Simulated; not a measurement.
# SiH2OCl3F: results and run times by method

SiH2OCl3F has 8 atoms, and is taken here as neutral and with spin multiplicity 1. A geometry optimisation at the PBE0/6-31G* level (110 basis functions) needed 31 s, on 2 threads of an Intel Xeon 6975P-C (Granite Rapids). Every run below took under a minute.

Neighbour distances at the start: Si–Cl 2.03 to 2.06 Å, Si–O 1.66 Å, F–H 0.93 Å, O–H 0.97 Å. No bond of normal length joins SiHOCl3 and HF, which come within 2.20 Å. Geometry optimisation, run with an electronic-structure code. Settings: 6-31G* (110 functions). PBE0 took 31 s on 2 threads of an Intel Xeon 6975P-C (Granite Rapids). Result: energy −1845.72990 hartree, dipole 3.43 D.

Neighbour distances at the start: Si–Cl 2.04 to 2.07 Å, Si–O 1.67 Å, F–H 0.93 Å, O–H 0.97 Å. No bond of normal length joins SiHOCl3 and HF, which come within 2.20 Å. Geometry optimisation, run with an electronic-structure code. Settings: def2-SVP (110 functions). r²SCAN took 27 s on 4 threads of an Arm Neoverse V2. Result: energy −1845.71738 hartree, dipole 3.37 D.

The PBE0/6-31G* run was launched with `dft run input.yaml --threads 2 --pin off --max-ram 3072MiB --backend cpu --events-out ev --progress --plain --runs-dir out`.

Each time is the wall time of a single run on a shared host, where other jobs can slow it. The program was a development build of December 2026, and later builds may differ in speed. Unless noted, its times include a search for a lower state from other starts. Results belong to these settings; their convergence is not shown here.
